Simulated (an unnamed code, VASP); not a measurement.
# The cost of calculations on Cd2TeO

The system is a crystal of composition Cd2TeO. A run at the HSE06 level (4 atoms, 4×4×4 k mesh) took 48 min in VASP, with 1 MPI rank on an AMD EPYC (Zen 5).

Cell: 4 atoms, space group P-4m2, edges of 4.205, 4.205 and 5.401 Å, angles of 90°, 23.88 Å³ per atom. Single points with forces and stress, computed with VASP 6.6.1. Settings: a 4×4×4 k mesh; no spin polarisation.

| Method | Basis | Gap (eV) | Pressure (GPa) | Largest force (eV/Å) | Wall time | Hardware |
| --- | --- | --- | --- | --- | --- | --- |
| PBE | PAW (Cd, O, Te), 520 eV | none | 2.5 | 0.108 | 57 s | 1 MPI rank, Intel Xeon Platinum 8259CL (Cascade Lake) |
| r²SCAN | PAW (Cd, O, Te), 660 eV | none | 0.5 | 0.025 | 2.9 min | 1 MPI rank, AMD EPYC (Zen 5) |
| HSE06 | PAW (Cd, O, Te), 520 eV | none | 0.5 | 0.120 | 48 min | 1 MPI rank, AMD EPYC (Zen 5) |

No ratio to PBE is drawn for r²SCAN or HSE06, since the runs differ in hardware and settings. The times of r²SCAN and HSE06 include a first step with PBE, which took 37 s and 20 s.

The cell is the same as above. Single points with forces and stress, run with the unnamed code. Settings: no spin polarisation.

| Method | Basis | k mesh | Gap (eV) | Pressure (GPa) | Largest force (eV/Å) | Hardware |
| --- | --- | --- | --- | --- | --- | --- |
| PBE | PAW, 420 eV | 4×4×4 | none | 2.1 | 0.074 | 4 threads, Arm Neoverse N1 |
| r²SCAN | PAW, 500 eV | 6×6×4 | none | 0.0 | 0.002 | 2 threads, Arm Neoverse V2 |
| HSE06 | PAW, 420 eV | 4×4×2 | none | 0.3 | 0.063 | 4 threads, Arm Neoverse N1 |

No ratio to PBE is drawn for r²SCAN or HSE06, since the runs differ in hardware or settings.

Starting cell: 4 atoms, space group P-4m2, edges of 4.206, 4.206 and 5.628 Å, angles of 90°, 24.88 Å³ per atom. Relaxation of cell and atoms, computed with VASP 6.6.1. Settings: plane waves to 660 eV with PAW (Cd, O, Te); a 6×6×4 k mesh; no spin polarisation. r²SCAN took 31 min with 1 MPI rank on an Intel Xeon. Result: relaxed volume 24.03 Å³/atom, no gap.

The time of r²SCAN includes a first relaxation with PBE, which took 2.2 min.

Each step of the HSE06 (VASP) run was launched with `mpirun -np 1 vasp_std > vasp.out`.

Each time is the wall time of a single run on a host shared with other jobs, which makes it rough. The unnamed code was a development build of December 2026. The 4×4×2 mesh is coarse, and a denser one would cost more. The results hold for the settings shown, and need not be converged.
